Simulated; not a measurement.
# What r²SCAN and ωB97 cost for CH6FGeN

CH6FGeN (SMILES C[NH][GeH2][F]) has 10 atoms, and is taken here as neutral and with spin multiplicity 3, which need not be its ground state. A run at the ωB97/aug-cc-pVTZ level (335 basis functions) finished in 2.6 min, on 4 threads of an Arm Neoverse V1. Every run below took under five minutes.

Neighbour distances include: Ge–F 1.74 Å, Ge–N 1.80 Å, C–N 1.45 Å, Ge–H 1.50 to 1.51 Å. Single point, computed with an electronic-structure code. Settings: def2-SVP (104 functions); unrestricted; no search from other starts. r²SCAN-D4 took 3.9 s on 2 threads of an Arm Neoverse V2. Result: energy −2272.62667 hartree.

Another geometry was used too. Neighbour distances include: Ge–F 1.75 Å, Ge–N 1.86 Å, C–N 1.47 Å, Ge–H 1.48 to 1.55 Å. The geometry need not be a minimum. Single point, computed with an electronic-structure code. Settings: aug-cc-pVTZ (335 functions); unrestricted. ωB97 took 2.6 min on 4 threads of an Arm Neoverse V1. Result: energy −2273.36068 hartree.

The ωB97/aug-cc-pVTZ run was launched with `dft run in.yaml --threads 4 --pin off --events-out ev --progress --plain --max-ram 10444MiB`.

Each time is the wall time of a single run on a host shared with other jobs, which makes it rough. The times of the program are those of a development build of December 2026. Unless noted, its times include a search for a lower state from other starts. The results hold for the settings shown, and need not be converged.
